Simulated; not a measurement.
# The cost of calculations on CsGe

The system is a crystal of composition CsGe. A relaxation of cell and atoms at the r²SCAN level (4 atoms, 6×6×7 k mesh) finished in 70 s, on 2 threads of an Intel Xeon 6975P-C (Granite Rapids), building on an earlier run. Every run below took under five minutes.

Starting cell: 4 atoms, space group Cmcm, edges of 5.212, 6.683 and 4.430 Å, angles of 90°, 90° and 67°, 35.52 Å³ per atom. Relaxation of cell and atoms, run with an electronic-structure code. Further output: DOS, Bader charges, populations and fields on a grid. Settings: plane waves to 500 eV with PAW; a 6×6×7 k mesh; no spin polarisation; started from an earlier run. r²SCAN took 70 s on 2 threads of an Intel Xeon 6975P-C (Granite Rapids). Result: relaxed volume 40.03 Å³/atom, no gap.

Starting cell: 4 atoms, space group Cmcm, edges of 7.522, 7.522 and 4.194 Å, angles of 90°, 90° and 135.1°, 41.85 Å³ per atom. Relaxation of cell and atoms, computed with an electronic-structure code. Settings: plane waves to 420 eV with PAW; a 10×10×12 k mesh; no spin polarisation. PBE took 2.4 min on 1 thread of an Intel Xeon 6975P-C (Granite Rapids). Result: relaxed volume 41.70 Å³/atom, no gap.

The r²SCAN run was launched with `dft run input.yaml --threads 2 --pin off --max-ram 3584MiB --backend cpu --events-out ev --progress --plain --runs-dir out`.

Times are wall-clock times, each measured once on a shared host, where other jobs can slow it. The program was a development build of December 2026, and later builds may differ in speed. Results belong to these settings; their convergence is not shown here.
